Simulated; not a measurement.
# Si47C47Sb at 3 levels of theory: results, times and hardware

The system is a supercell of composition Si47C47Sb with a charge of +1 per cell. A run at the HSE06 level (95 atoms, 1×1×1 shifted k mesh) needed 3.4 min, on 8 threads of an AMD EPYC 7R43 (Zen 3), building on an earlier run.

Cell: 95 atoms, edges of 10.718, 10.718 and 10.129 Å, angles of 90°, 90° and 120°, 10.61 Å³ per atom. Single points with forces, computed with an electronic-structure code. Settings: no spin polarisation. Each one ran with 8 threads of an AMD EPYC 7R43 (Zen 3).

| Method | Basis | k mesh | Gap (eV) | Largest force (eV/Å) | Wall time | Notes |
| --- | --- | --- | --- | --- | --- | --- |
| PBE | PAW (an earlier set), 420 eV | 2×2×2 shifted | 0.84 | 0.079 | 40 s | started from an earlier run; also populations and analysis of states |
| r²SCAN | PAW (an earlier set), 500 eV | 1×1×1 shifted | 1.16 | 0.147 | 14 s |  |
| HSE06 | PAW (an earlier set), 420 eV | 1×1×1 shifted | 1.59 | 0.452 | 3.4 min | started from an earlier run; also populations and analysis of states |

No ratio to PBE is drawn for r²SCAN or HSE06, since the runs differ in settings.

The HSE06 run was launched with `dft run input.yaml --threads 8 --pin off --max-ram 19783MiB --backend cpu --events-out ev --progress --plain --runs-dir out`.

Times are wall-clock times, each measured once on a shared host, where other jobs can slow it. The program was a development build of December 2026, and later builds may differ in speed. Gaps lie between the cell's highest filled and lowest empty level on the k mesh. Results belong to these settings; their convergence is not shown here.
